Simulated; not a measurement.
# The cost of calculations on ZnGeSi2H2

ZnGeSi2H2 has 6 atoms, and is taken here as neutral and with spin multiplicity 1. A run at the r²SCAN-D4/def2-SVP level (109 basis functions) took 3.6 s, on 2 threads of an Arm Neoverse V2. Every run below took under ten seconds.

Neighbour distances include: Zn–Ge 2.49 Å, Ge–Si 2.44 to 2.80 Å, Zn–Si 2.48 Å, Si–Si 2.31 Å. No bond of normal length joins ZnGeSi2H and H, which come within 2.02 Å. Single points, run with an electronic-structure code. Each run used 2 threads of an Arm Neoverse V2.

| Method | Basis | Energy (hartree) | HOMO–LUMO gap (eV) | Wall time | Notes |
| --- | --- | --- | --- | --- | --- |
| r²SCAN-D4 | def2-SVP (109 functions) | −4435.69935 | 0.96 | 3.6 s | no search from other starts |
| HF | STO-3G (56 functions) | −4381.13881 | – | 4.5 s |  |

No cost ratio is given, since the runs differ in settings.

The r²SCAN-D4/def2-SVP run was launched with `dft run input.yaml --threads 2 --pin off --max-ram 4350MiB --events-out events.jsonl --progress --plain --runs-dir runs`.

Times are wall-clock times, each measured once on a host shared with other jobs, which makes it rough. The times of the program are those of a development build of December 2026. Unless noted, its times include a search for a lower state from other starts. The results hold for the settings shown, and need not be converged.
